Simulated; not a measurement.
# How long does CCSD(T) take for MgBH3O?

MgBH3O has 6 atoms, and is taken here as neutral and with spin multiplicity 1. A run at the CCSD(T)/def2-TZVPP level (136 basis functions) needed 20 s, on 2 threads of an Arm Neoverse V2. Every run below took under a minute.

Neighbour distances: Mg–O 2.13 Å, Mg–B 2.36 Å, O–H 0.96 to 1.01 Å, B–H 1.21 Å. Single points, run with an electronic-structure code. Settings: def2-TZVPP (136 functions). Each run used 2 threads of an Arm Neoverse V2.
- PBE-D4: 1.4 s; energy −301.62630 hartree
- r²SCAN-D4: 3.0 s; energy −301.78299 hartree
- B3LYP-D4: 1.5 s; energy −301.90667 hartree
- PBE0-D4: 1.3 s; energy −301.64462 hartree, HOMO–LUMO gap 2.46 eV
- ωB97M-V: 5.5 s; energy −301.81038 hartree
- CCSD(T) (3 frozen orbitals): 20 s; energy −301.41861 hartree, correlation energy −0.61218 hartree

With matching settings and hardware, r²SCAN-D4 took about 2.1 times as long as PBE-D4, ωB97M-V about 3.9 times and CCSD(T) about 14 times.

The CCSD(T) run was launched with `dft run in.yaml --threads 2 --pin off --events-out ev --progress --plain --max-ram 4352MiB`.

Times are wall-clock times, each measured once on a host shared with other jobs, which makes it rough. The times of the program are those of a development build of December 2026. Unless noted, its times include a search for a lower state from other starts. The results hold for the settings shown, and need not be converged.
